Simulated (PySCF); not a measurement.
The cost of calculations on C3H4NS

C3H4NS (SMILES c1c[sH+]cn1) has 9 atoms, and is taken here with a charge of +1 and with spin multiplicity 1. A run at the B3LYP-D3(BJ)/def2-TZVP level (185 basis functions) needed 6.9 s in PySCF, on 1 thread of an Arm Neoverse V1. Every run below took under a minute.

Neighbour distances include: C–S 1.76 to 1.88 Å, C–N 1.25 to 1.40 Å, C–C 1.35 Å, S–H 1.37 Å. Single points, computed with PySCF 2.14.0 (with in-house routines). Settings: def2-TZVP (185 functions); density fitting. Hardware for each run: 1 thread of an Arm Neoverse V1.

Method        Energy (hartree)  HOMO–LUMO gap (eV)  Wall time
TPSS-D3(BJ)   −569.47253        3.85                26 s
B3LYP-D3(BJ)  −569.43276        5.32                6.9 s
BHandHLYP     −569.28667        7.78                6.6 s
PBE0-D3(BJ)   −569.06704        5.77                8.5 s

No ratio to TPSS-D3(BJ) is drawn for B3LYP-D3(BJ), BHandHLYP or PBE0-D3(BJ), since the runs differ in settings.

Times are wall-clock times, each measured once on a host shared with other jobs, which makes it rough. The results hold for the settings shown, and need not be converged.
